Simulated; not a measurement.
# The cost of calculations on CH3Se

CH3Se has 5 atoms, and is taken here with a charge of +1 and with spin multiplicity 1. A run at the CCSD(T)/def2-TZVPP level (121 basis functions) finished in 6.0 s, on 2 threads of an Intel Xeon Platinum 8488C (Sapphire Rapids). Every run below took under ten seconds.

Neighbour distances: C–Se 1.75 Å, Se–H 1.48 Å, C–H 1.09 Å. Single points, computed with an electronic-structure code. Settings: def2-TZVPP (121 functions). Each run used 2 threads of an Intel Xeon Platinum 8488C (Sapphire Rapids).
- PBE-D4: 0.70 s; energy −2440.72486 hartree
- r²SCAN-D4: 1.2 s; energy −2441.09949 hartree
- B3LYP-D4: 0.95 s; energy −2441.17998 hartree
- PBE0-D4: 0.90 s; energy −2440.80248 hartree, HOMO–LUMO gap 6.13 eV
- ωB97M-V: 2.5 s; energy −2440.97424 hartree
- CCSD(T) (10 frozen orbitals): 6.0 s; energy −2439.61933 hartree, correlation energy −0.46492 hartree

On like hardware and at like settings, ωB97M-V took about 2.1 times as long as r²SCAN-D4, and CCSD(T) about 5.0 times. No ratio to r²SCAN-D4 is drawn for B3LYP-D4 or PBE0-D4, because of a very short run.

The CCSD(T) run was launched with `dft run in.yaml --threads 2 --pin off --events-out ev --progress --plain --max-ram 4352MiB`.

Times are wall-clock times, each measured once on a shared host, where other jobs can slow it. The program was a development build of December 2026, and later builds may differ in speed. Unless noted, its times include a search for a lower state from other starts. The results hold for the settings shown, and need not be converged.
